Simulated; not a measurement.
# SiSbNH4: results and run times by method

SiSbNH4 has 7 atoms, and is taken here as neutral and with spin multiplicity 1. A run at the r²SCAN-D4/def2-SVP level (78 basis functions) took 4.2 s, on 1 thread of an AMD EPYC (Zen 3).

Neighbour distances include: Si–Sb 2.61 Å, Sb–N 2.12 Å, Si–N 1.67 Å, Sb–H 1.77 Å. No bond of normal length joins SiSbNH2, H and H, which come within 0.80 Å. Single points, computed with an electronic-structure code. Each run used 1 thread of an AMD EPYC (Zen 3).

| Method | Basis | Energy (hartree) | Wall time | Notes |
| --- | --- | --- | --- | --- |
| r²SCAN-D4 | def2-SVP (78 functions) | −586.73573 | 4.2 s | no search from other starts; core potential |
| HF | STO-3G (45 functions) | −6592.94020 | 1.6 s |  |

No ratio is drawn from the two times, since the runs differ in settings.

The r²SCAN-D4/def2-SVP run was launched with `dft run input.yaml --threads 1 --pin off --max-ram 2610MiB --events-out events.jsonl --progress --plain --runs-dir runs`.

Times are wall-clock times, each measured once on a host shared with other jobs, which makes it rough. The program was a development build of December 2026, and later builds may differ in speed. Unless noted, its times include a search for a lower state from other starts. The results hold for the settings shown, and need not be converged.
